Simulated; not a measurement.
# W2Si2 at 9 levels of theory: results, times and hardware

W2Si2 has 4 atoms, and is taken here as neutral and with spin multiplicity 5, which need not be its ground state. A run at the RPA@PBE/def2-TZVP level (154 basis functions) took 7.0 s, on 4 threads of an Arm Neoverse V1, building on an earlier run. Every run below took under five minutes.

Neighbour distances: W–W 2.48 Å, W–Si 2.39 Å, Si–Si 2.66 Å. Single points, computed with an electronic-structure code. Settings: def2-TZVP (154 functions); unrestricted; no search from other starts; core potential; started from an earlier run. Each run used 4 threads of an Arm Neoverse V1.

| Method | Energy (hartree) | Correlation energy (hartree) | Wall time | Notes |
| --- | --- | --- | --- | --- |
| PBE-D4 | −712.86482 | – | 4.9 s |  |
| r²SCAN-D4 | −713.06399 | – | 30 s |  |
| HF | −710.46651 | – | 9.5 s |  |
| HSE06-D4 | −712.76564 | – | 15 s |  |
| PBE0-D4 | −712.77688 | – | 16 s |  |
| ωB97M-V | −712.76885 | – | 89 s |  |
| PBE-QIDH | −712.33059 | – | 26 s | 10 frozen orbitals |
| MP2 | −711.39015 | −0.92363 | 8.5 s | 10 frozen orbitals |
| RPA@PBE | −711.77757 | −1.44000 | 7.0 s | 10 frozen orbitals |

No ratio to PBE-D4 is drawn for the higher levels, because of a start from an earlier run. ⟨S²⟩ of the unrestricted determinant reaches 7.84, against 6.00 for a pure spin state.

The RPA@PBE run was launched with `dft run in.yaml --threads 4 --pin off --events-out ev --progress --plain --max-ram 3916MiB`.

Each time is the wall time of a single run on a host shared with other jobs, which makes it rough. The program was a development build of December 2026, and later builds may differ in speed. The results hold for the settings shown, and need not be converged.
